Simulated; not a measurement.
# The cost of calculations on LaCu4

LaCu4 has 5 atoms, and is taken here with a charge of +1 and with spin multiplicity 3, which need not be its ground state. A run at the PBE0-D4/def2-TZVP level (220 basis functions) needed 36 s, on 4 threads of an Arm Neoverse V1. Every run below took under a minute.

Neighbour distances: La–Cu 2.77 to 2.78 Å, Cu–Cu 2.35 to 2.50 Å. Single points, computed with an electronic-structure code. Settings: def2-TZVP (220 functions); unrestricted; no search from other starts; core potential. Each one ran with 4 threads of an Arm Neoverse V1.

| Method | Energy (hartree) | Wall time | Notes |
| --- | --- | --- | --- |
| PBE-D4 | −6592.62406 | 15 s | started from an earlier run |
| r²SCAN-D4 | −6593.51958 | 38 s | started from an earlier run |
| PBE0-D4 | −6592.55025 | 36 s |  |

No ratio to PBE-D4 is drawn for r²SCAN-D4 or PBE0-D4, because of different settings or a start from an earlier run.

The PBE0-D4 run was launched with `dft run in.yaml --threads 4 --pin off --events-out ev --progress --plain --max-ram 4787MiB`.

Each time is the wall time of a single run on a shared host, where other jobs can slow it. The times of the program are those of a development build of December 2026. The results hold for the settings shown, and need not be converged.
